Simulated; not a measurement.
# What PBE and r²SCAN cost for Nb4Zn

The system is a crystal of composition Nb4Zn. A run at the r²SCAN level (5 atoms, 8×8×8 k mesh) needed 2.0 min, on 1 thread of an Intel Xeon 6975P-C (Granite Rapids).

Cell: 5 atoms, space group C2/m, edges of 4.941, 4.941 and 5.965 Å, angles of 125.3°, 125.3° and 52.7°, 17.71 Å³ per atom. Single points with forces, stress, bands on a path, DOS, Bader charges and populations, computed with an electronic-structure code. Settings: an 8×8×8 k mesh; no spin polarisation. Each run used 1 thread of an Intel Xeon 6975P-C (Granite Rapids).
- PBE (plane waves to 420 eV with PAW; also fields on a grid): 73 s; no gap, pressure 0.0 GPa, largest force 0.004 eV/Å
- r²SCAN (plane waves to 500 eV with PAW): 2.0 min; no gap, pressure −1.6 GPa, largest force 0.061 eV/Å

No cost ratio is given, since the runs differ in settings.

The r²SCAN run was launched with `dft run input.yaml --threads 1 --pin off --max-ram 2560MiB --backend cpu --events-out ev --progress --plain --runs-dir out`.

Each time is the wall time of a single run on a host shared with other jobs, which makes it rough. The times of the program are those of a development build of December 2026. The results hold for the settings shown, and need not be converged.
